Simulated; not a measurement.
The cost of calculations on BGeSiH5O

BGeSiH5O has 9 atoms, and is taken here as neutral and with spin multiplicity 1. A run at the r²SCAN-D4/def2-SVP level (103 basis functions) finished in 2.0 s, on 2 threads of an Arm Neoverse V1.

Neighbour distances include: Ge–O 1.92 Å, B–Ge 2.02 Å, Si–O 1.62 Å, B–O 1.59 Å. Single points, run with an electronic-structure code. Each run used 2 threads of an Arm Neoverse V1.

Method     Basis                     Energy (hartree)  Wall time  Notes
r²SCAN-D4  def2-SVP (103 functions)  −2469.04423       2.0 s      no search from other starts
HF         STO-3G (42 functions)     −2438.47869       0.22 s

No ratio is drawn from the two times, since the runs differ in settings.

The r²SCAN-D4/def2-SVP run was launched with:
    dft run input.yaml --threads 2 --pin off --max-ram 4350MiB --events-out events.jsonl --progress --plain --runs-dir runs

Times are wall-clock times, each measured once on a shared host, where other jobs can slow it. The times of the program are those of a development build of December 2026. Unless noted, its times include a search for a lower state from other starts. Results belong to these settings; their convergence is not shown here.
